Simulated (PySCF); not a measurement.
# What BLYP and HSE06 cost for CNaS2

CNaS2 has 4 atoms, and is taken here with a charge of +1 and with spin multiplicity 1. A run at the HSE06/def2-TZVP level (137 basis functions) finished in 5.8 s in PySCF, on 1 thread of an Arm Neoverse V2. Every run below took under ten seconds.

Neighbour distances: Na–S 2.80 Å, C–S 1.54 to 1.58 Å. Single points, computed with PySCF 2.14.0 (with in-house routines). Settings: def2-TZVP (137 functions); density fitting. Hardware for each run: 1 thread of an Arm Neoverse V2.
- BLYP-D3(BJ): 4.5 s; energy −996.64404 hartree, HOMO–LUMO gap 3.59 eV
- M06-L: 7.8 s; energy −996.62885 hartree, HOMO–LUMO gap 4.16 eV
- HSE06: 5.8 s; energy −996.25631 hartree, HOMO–LUMO gap 4.76 eV
- LC-ωPBE: 5.6 s; energy −996.28072 hartree, HOMO–LUMO gap 9.83 eV
- PBE0-D3(BJ): 2.0 s; energy −996.20862 hartree, HOMO–LUMO gap 5.52 eV

At the same numerical settings on the same kind of machine, HSE06 took about 1.3 times as long as BLYP-D3(BJ). No ratio to BLYP-D3(BJ) is drawn for M06-L or PBE0-D3(BJ), because of different settings or a very short run.

Each time is the wall time of a single run on a shared host, where other jobs can slow it. Results belong to these settings; their convergence is not shown here.
